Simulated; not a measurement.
# Timings for C5H3BrN2O: r²SCAN, CCSD(T) and more

C5H3BrN2O (SMILES O=Cc1cnc(Br)nc1) has 12 atoms, and is taken here as neutral and with spin multiplicity 1. A run at the CCSD(T)/def2-SVP level (159 basis functions) took 4.0 min, on 2 threads of an Intel Xeon at 2.5 GHz (Skylake/Cascade Lake). Every run below took under five minutes.

Neighbour distances include: C–Br 1.90 Å, C–O 1.21 Å, C–N 1.33 Å, C–C 1.40 to 1.48 Å. Single points, run with an electronic-structure code. Each run used 2 threads of an Intel Xeon at 2.5 GHz (Skylake/Cascade Lake).

| Method | Basis | Energy (hartree) | Correlation energy (hartree) | Wall time | Notes |
| --- | --- | --- | --- | --- | --- |
| MP2 | def2-TZVPP (338 functions) | −2949.04002 | −1.65515 | 65 s | 17 frozen orbitals |
| CCSD(T) | def2-SVP (159 functions) | −2948.07777 | −1.43885 | 4.0 min | 17 frozen orbitals |

No cost ratio is given, since the runs differ in settings.

Another geometry was used too. Neighbour distances include: C–Br 1.87 Å, C–O 1.20 Å, C–N 1.32 Å, C–C 1.40 to 1.47 Å. Single point, computed with an electronic-structure code. Settings: def2-SVP (159 functions); no search from other starts. r²SCAN-D4 took 6.3 s on 2 threads of an Intel Xeon at 2.5 GHz (Skylake/Cascade Lake). Result: energy −2950.39822 hartree, HOMO–LUMO gap 3.26 eV.

The CCSD(T)/def2-SVP run was launched with `dft run input.yaml --threads 2 --pin off --max-ram 5220MiB --events-out events.jsonl --progress --plain --runs-dir runs`.

Times are wall-clock times, each measured once on a shared host, where other jobs can slow it. The program was a development build of December 2026, and later builds may differ in speed. Unless noted, its times include a search for a lower state from other starts. Results belong to these settings; their convergence is not shown here.
